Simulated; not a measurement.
# Timings for Ti8AgO16: PBE, HSE06 and more

The system is a supercell of composition Ti8AgO16 with a charge of +1 per cell. A run at the HSE06 level (25 atoms, 1×1×1 shifted k mesh) took 23 s, on 8 threads of an Arm Neoverse V1, building on an earlier run. Every run below took under a minute.

Cell: 25 atoms, edges of 7.597, 7.597 and 5.545 Å, angles of 110°, 110° and 90°, 11.20 Å³ per atom. Single points with forces, computed with an electronic-structure code. Settings: a 1×1×1 shifted k mesh; no spin polarisation. Each run used 8 threads of an Arm Neoverse V1.
- PBE (plane waves to 550 eV with PAW (an earlier set)): 3.6 s; gap 1.91 eV, largest force 0.029 eV/Å
- r²SCAN (plane waves to 500 eV with PAW (an earlier set)): 4.7 s; gap 2.14 eV, largest force 0.211 eV/Å
- HSE06 (plane waves to 420 eV with PAW (an earlier set); started from an earlier run; also populations and analysis of states): 23 s; gap 3.35 eV, largest force 0.380 eV/Å

No ratio to PBE is drawn for r²SCAN or HSE06, since the runs differ in settings.

The HSE06 run was launched with `dft run input.yaml --threads 8 --pin off --max-ram 19783MiB --backend cpu --events-out ev --progress --plain --runs-dir out`.

Each time is the wall time of a single run on a shared host, where other jobs can slow it. The program was a development build of December 2026, and later builds may differ in speed. Gaps lie between the cell's highest filled and lowest empty level on the k mesh. The 1×1×1 mesh is coarse, and a denser one would cost more. Results belong to these settings; their convergence is not shown here.
